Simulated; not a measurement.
# What LDA and CCSD(T) cost for C3H9BrInN

C3H9BrInN (SMILES C[N](C)[In]([CH3])[Br]) has 15 atoms, and is taken here as neutral and with spin multiplicity 1. A run at the CCSD(T)/def2-TZVPP level (348 basis functions) finished in 11 s, on one NVIDIA H100 GPU and 2 threads of an AMD EPYC 7R13 (Zen 3). Every run below took under a minute.

Neighbour distances include: In–Br 2.49 Å, In–N 2.00 Å, In–C 2.13 Å, C–N 1.44 Å. Single points, run with an electronic-structure code. Settings: core potential. Each one ran with one NVIDIA H100 GPU and 2 threads of an AMD EPYC 7R13 (Zen 3).

| Method | Basis | Energy (hartree) | Correlation energy (hartree) | HOMO–LUMO gap (eV) | Dipole (D) | Wall time | Notes |
| --- | --- | --- | --- | --- | --- | --- | --- |
| LDA | def2-TZVPP (348 functions) | −2933.43469 | – | 3.14 | – | 2.2 s |  |
| BLYP-D4 | def2-TZVPP (348 functions) | −2938.81020 | – | 3.18 | – | 2.2 s |  |
| B97M-V | def2-TZVPP (348 functions) | −2938.42989 | – | 3.64 | – | 4.0 s |  |
| r²SCAN-D4 | def2-TZVPP (348 functions) | −2938.85136 | – | 3.68 | 3.34 | 3.4 s | also forces |
| HSE06-D4 | def2-TZVPP (348 functions) | −2938.39028 | – | 4.52 | – | 2.7 s |  |
| PBE0-D4 | def2-TZVPP (348 functions) | −2938.39820 | – | 5.29 | – | 2.5 s |  |
| ωB97X-V | def2-TZVPP (348 functions) | −2938.59291 | – | 9.35 | – | 3.4 s |  |
| B2PLYP | def2-TZVPP (348 functions) | −2938.14179 | – | – | – | 3.5 s | 17 frozen orbitals |
| MP2 | def2-QZVPP (669 functions) | −2936.95983 | −1.86444 | – | – | 7.0 s | 17 frozen orbitals |
| CCSD(T) | def2-TZVPP (348 functions) | −2936.43317 | −1.39704 | – | – | 11 s | 17 frozen orbitals |

No ratio to LDA/def2-TZVPP is drawn for the higher levels, because of different settings or a GPU on a shared host.

The CCSD(T)/def2-TZVPP run was launched with `dft run in.yaml --threads 2 --pin off --events-out ev --progress --plain --max-ram 20480MiB --backend cuda --devices 0, --max-vram 18GiB`.

Times are wall-clock times, each measured once on a host shared with other jobs, which makes it rough. Other jobs may have used the GPU too. The program was a development build of December 2026, and later builds may differ in speed. Unless noted, its times include a search for a lower state from other starts. The results hold for the settings shown, and need not be converged.
